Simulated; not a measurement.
# How long does CCSD(T) take for TiSiH3O4F3?

TiSiH3O4F3 has 12 atoms, and is taken here as neutral and with spin multiplicity 1. A run at the CCSD(T)/def2-TZVPP level finished in 22 s, on one NVIDIA H100 GPU and 2 threads of an AMD EPYC 7R13 (Zen 3).

Neighbour distances include: Ti–Si 3.30 Å, Ti–O 1.77 to 1.83 Å, Si–F 1.60 Å, Si–O 1.61 Å. Single points, computed with an electronic-structure code. Settings: def2-TZVPP.

| Method | Energy (hartree) | Dipole (D) | Wall time | Hardware | Notes |
| --- | --- | --- | --- | --- | --- |
| LDA | −1734.79328 | 3.56 | 11 s | 8 threads, AMD EPYC (Zen 3) | also forces |
| PBE-D4 | −1741.04599 | 3.48 | 15 s | 8 threads, AMD EPYC (Zen 3) | also forces |
| B97M-V | −1741.50371 | 3.49 | 35 s | 8 threads, AMD EPYC (Zen 3) | also forces |
| r²SCAN-D4 | −1741.68990 | 3.52 | 23 s | 8 threads, AMD EPYC (Zen 3) | also forces |
| B3LYP-D4 | −1742.04334 | 3.53 | 32 s | 8 threads, AMD EPYC (Zen 3) | also forces |
| PBE0-D4 | −1741.06330 | 3.55 | 31 s | 8 threads, AMD EPYC (Zen 3) | also forces |
| ωB97M-V | −1741.75991 | 3.53 | 48 s | 8 threads, AMD EPYC (Zen 3) | also forces |
| B2PLYP | −1741.37453 | – | 37 s | 8 threads, AMD EPYC (Zen 3) |  |
| MP2 | −1739.89017 | – | 27 s | 8 threads, AMD EPYC (Zen 3) |  |
| CCSD(T) | −1739.97563 | – | 22 s | 1 × NVIDIA H100 + 2 threads, AMD EPYC 7R13 (Zen 3) |  |

At the same numerical settings on the same kind of machine, r²SCAN-D4 took about 1.5 times as long as PBE-D4, and ωB97M-V about 3.1 times. No ratio to PBE-D4 is drawn for B2PLYP, MP2 or CCSD(T), since the runs differ in hardware or settings.

The MP2 run was launched with `dft run input.yaml --threads 8 --pin off --max-ram 18432MiB --backend cpu --events-out ev --progress --plain --runs-dir out`.

Times are wall-clock times, each measured once on a host shared with other jobs, which makes it rough. Other jobs may have used the GPU too. The program was a development build of December 2026, and later builds may differ in speed. Unless noted, its times include a search for a lower state from other starts. The results hold for the settings shown, and need not be converged.
